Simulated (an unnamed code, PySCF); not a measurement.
# C2H8ClGaS: results and run times by method

C2H8ClGaS (SMILES C[S+](C)[GaH2-][Cl]) has 13 atoms, and is taken here as neutral and with spin multiplicity 1.

Neighbour distances include: Ga–Cl 2.10 Å, Ga–S 2.54 Å, C–S 1.82 Å, Ga–H 1.55 Å. TDDFT calculations with polarisability, computed with PySCF 2.14.0 (with in-house routines). Settings: density fitting. Each run used 1 thread of an Arm Neoverse V2.

| Method | Basis | Lowest singlet excitation (eV) | HOMO–LUMO gap (eV) | Wall time | Notes |
| --- | --- | --- | --- | --- | --- |
| B3LYP | cc-pVDZ (131 functions) | 6.42 | 7.39 | 11 s | 6 singlets; Tamm–Dancoff |
| PBE0 | def2-SVPD (196 functions) | 6.35 | 7.50 | 30 s | 6 singlets and 2 triplets; also fields on a grid |

No ratio is drawn from the two times, since the runs differ in settings.

Neighbour distances include: Ga–Cl 2.10 Å, Ga–S 2.54 Å, C–S 1.82 Å, Ga–H 1.55 Å. Single point, run with the unnamed code. Settings: aug-cc-pVTZ (435 functions), MP2 (21 frozen orbitals). Result: energy −2861.77236 hartree, correlation energy −0.93592 hartree.

The MP2/aug-cc-pVTZ run was launched with `dft run input.yaml --threads 4 --pin off --max-ram 10800MiB --backend cpu --events-out ev --progress --plain --runs-dir out`.

Each time is the wall time of a single run on a host shared with other jobs, which makes it rough. Results belong to these settings; their convergence is not shown here.
